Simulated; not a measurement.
# Ge48CH20O: results and run times by method

The system is a slab of composition Ge48CH20O. A run at the HSE06-D3(BJ) level (70 atoms, 1×1×1 k mesh) needed 17 s, on one NVIDIA H100 GPU and 4 threads of an AMD EPYC 7R13 (Zen 3). Every run below took under a minute.

Cell: 70 atoms, edges of 11.316, 11.316 and 23.742 Å, angles of 90°. Single points, computed with an electronic-structure code. Settings: a 1×1×1 k mesh; no spin polarisation. Each run used one NVIDIA H100 GPU and 4 threads of an AMD EPYC 7R13 (Zen 3).

| Method | Basis | Gap (eV) | Largest force (eV/Å) | Wall time | Notes |
| --- | --- | --- | --- | --- | --- |
| PBE | PAW, 420 eV | 0.57 | 0.262 | 3.0 s | also forces |
| RPBE | PAW, 420 eV | 0.60 | 0.332 | 3.1 s | also forces |
| r²SCAN | PAW, 500 eV | 0.74 | 0.452 | 6.9 s | also forces |
| HSE06-D3(BJ) | PAW, 420 eV | 1.09 | – | 17 s |  |

No ratio to PBE is drawn for r²SCAN or HSE06-D3(BJ), since the runs differ in settings. From PBE to HSE06-D3(BJ) the gap goes from 0.57 to 1.09 eV.

Times are wall-clock times, each measured once on a host shared with other jobs, which makes it rough. Other jobs may have used the GPU too. The program was a development build of December 2026, and later builds may differ in speed. Gaps lie between the cell's highest filled and lowest empty level on the k mesh. Results belong to these settings; their convergence is not shown here.
